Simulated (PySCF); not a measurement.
# How long does PBE0 take for C4H2NOS2?

C4H2NOS2 (SMILES O=C([S-])c1cncs1) has 10 atoms, and is taken here with a charge of −1 and with spin multiplicity 1. An NMR calculation at the PBE0/pcSseg-1 level (160 basis functions) finished in 18 s in PySCF, on 1 thread of an Arm Neoverse V1. Every run below took under a minute.

Neighbour distances include: C–S 1.70 to 1.73 Å, C–O 1.23 Å, C–N 1.29 to 1.36 Å, C–C 1.37 to 1.48 Å. NMR calculations, computed with PySCF 2.14.0 (with in-house routines). Settings: density fitting. Each run used 1 thread of an Arm Neoverse V1.

| Method | Basis | Mean C shielding (ppm) | Mean H shielding (ppm) | HOMO–LUMO gap (eV) | Wall time |
| --- | --- | --- | --- | --- | --- |
| KT2 | cc-pVDZ (130 functions) | 51.5 | 24.78 | 1.89 | 23 s |
| PBE0 | pcSseg-1 (160 functions) | 22.3 | 24.42 | 3.68 | 18 s |

No cost ratio is given, since the runs differ in settings.

Each time is the wall time of a single run on a shared host, where other jobs can slow it. The results hold for the settings shown, and need not be converged.
